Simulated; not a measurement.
# Timings for C4H4BrNOS: r²SCAN, CCSD(T) and more

C4H4BrNOS (SMILES COc1ncc(Br)s1) has 12 atoms, and is taken here as neutral and with spin multiplicity 1. A run at the CCSD(T)/def2-SVP level (154 basis functions) finished in 5.5 min, on 2 threads of an AMD EPYC (Zen 3). Every run below took under ten minutes.

Neighbour distances include: C–Br 1.86 Å, C–S 1.74 to 1.75 Å, C–O 1.32 to 1.42 Å, C–N 1.29 to 1.37 Å. Single points, run with an electronic-structure code. Each one ran with 2 threads of an AMD EPYC (Zen 3).

| Method | Basis | Energy (hartree) | Correlation energy (hartree) | Wall time | Notes |
| --- | --- | --- | --- | --- | --- |
| MP2 | def2-TZVPP (332 functions) | −3254.66414 | −1.51799 | 2.2 min | 20 frozen orbitals |
| CCSD(T) | def2-SVP (154 functions) | −3253.67466 | −1.31271 | 5.5 min | 20 frozen orbitals |

No ratio is drawn from the two times, since the runs differ in settings.

Another geometry was used too. Neighbour distances include: C–Br 1.87 Å, C–S 1.74 to 1.77 Å, C–O 1.32 to 1.41 Å, C–N 1.28 to 1.35 Å. Single point, run with an electronic-structure code. Settings: def2-SVP (154 functions); no search from other starts. r²SCAN-D4 took 11 s on 2 threads of an AMD EPYC (Zen 3). Result: energy −3256.29477 hartree, HOMO–LUMO gap 4.38 eV.

The CCSD(T)/def2-SVP run was launched with `dft run input.yaml --threads 2 --pin off --max-ram 5220MiB --events-out events.jsonl --progress --plain --runs-dir runs`.

Each time is the wall time of a single run on a host shared with other jobs, which makes it rough. The times of the program are those of a development build of December 2026. Unless noted, its times include a search for a lower state from other starts. The results hold for the settings shown, and need not be converged.
